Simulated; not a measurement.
# C3H4F3NS at 2 levels of theory: results, times and hardware

C3H4F3NS (SMILES NC(=S)CC(F)(F)F) has 12 atoms, and is taken here as neutral and with spin multiplicity 3, which need not be its ground state. A run at the PBE0/def2-SVPD level (208 basis functions) finished in 46 s, on 2 threads of an Arm Neoverse V2.

Neighbour distances include: C–S 1.65 Å, C–F 1.34 to 1.36 Å, C–N 1.35 Å, C–C 1.52 Å. Single point, run with an electronic-structure code. Settings: def2-SVPD (208 functions); unrestricted. PBE0 took 46 s on 2 threads of an Arm Neoverse V2. Result: energy −868.05341 hartree.

Another geometry was used too. Neighbour distances include: C–S 1.63 Å, C–F 1.33 to 1.35 Å, C–N 1.34 Å, C–C 1.51 to 1.52 Å. Single point, run with an electronic-structure code. Settings: def2-SVP (136 functions); unrestricted; no search from other starts. r²SCAN-D4 took 13 s on 2 threads of an Arm Neoverse V2. Result: energy −868.38241 hartree.

The PBE0/def2-SVPD run was launched with `dft run input.yaml --threads 2 --pin off --max-ram 5220MiB --events-out events.jsonl --progress --plain --runs-dir runs`.

Times are wall-clock times, each measured once on a host shared with other jobs, which makes it rough. The program was a development build of December 2026, and later builds may differ in speed. Unless noted, its times include a search for a lower state from other starts. Results belong to these settings; their convergence is not shown here.
